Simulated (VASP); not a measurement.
# What PBE and r²SCAN cost for Ca3ZrN3

The system is a crystal of composition Ca3ZrN3. A run at the r²SCAN level (7 atoms, 6×6×6 k mesh) finished in 2.2 min in VASP, with 2 MPI ranks on an Intel Xeon Platinum 8488C (Sapphire Rapids). Every run below took under five minutes.

Cell: 7 atoms, space group Pm-3m, edges of 4.800 Å, angles of 90°, 15.80 Å³ per atom. Single points, run with VASP 6.6.1. Settings: plane waves to 520 eV with PAW (Ca_sv, N, Zr_sv); a 6×6×6 k mesh; no spin polarisation.

| Method | Gap (eV) | Pressure (GPa) | Wall time | Hardware |
| --- | --- | --- | --- | --- |
| PBE | none | 0.0 | 82 s | 1 MPI rank, AMD EPYC 7R13 (Zen 3) |
| r²SCAN | none | −1.0 | 2.2 min | 2 MPI ranks, Intel Xeon Platinum 8488C (Sapphire Rapids) |

No cost ratio is given, since the runs differ in hardware and settings.

The r²SCAN run was launched with `mpirun -np 2 vasp_std > vasp.out`.

Each time is the wall time of a single run on a host shared with other jobs, which makes it rough. The results hold for the settings shown, and need not be converged.
